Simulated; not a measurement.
# C2H3CaCl: results and run times by method

C2H3CaCl has 7 atoms, and is taken here as neutral and with spin multiplicity 1. A run at the r²SCAN-D4/def2-SVP level (85 basis functions) needed 1.7 s, on 2 threads of an Arm Neoverse V2. Every run below took under ten seconds.

Neighbour distances: Ca–Cl 2.37 Å, Ca–C 2.30 to 3.08 Å, C–C 1.32 Å, C–H 1.09 Å. Single points, computed with an electronic-structure code. Each run used 2 threads of an Arm Neoverse V2.
- r²SCAN-D4 (def2-SVP, 85 functions; no search from other starts): 1.7 s; energy −1215.44164 hartree
- HF (STO-3G, 35 functions): 0.14 s; energy −1201.05834 hartree

No ratio is drawn from the two times, since the runs differ in settings.

The r²SCAN-D4/def2-SVP run was launched with `dft run input.yaml --threads 2 --pin off --max-ram 4350MiB --events-out events.jsonl --progress --plain --runs-dir runs`.

Each time is the wall time of a single run on a host shared with other jobs, which makes it rough. The times of the program are those of a development build of December 2026. Unless noted, its times include a search for a lower state from other starts. The results hold for the settings shown, and need not be converged.
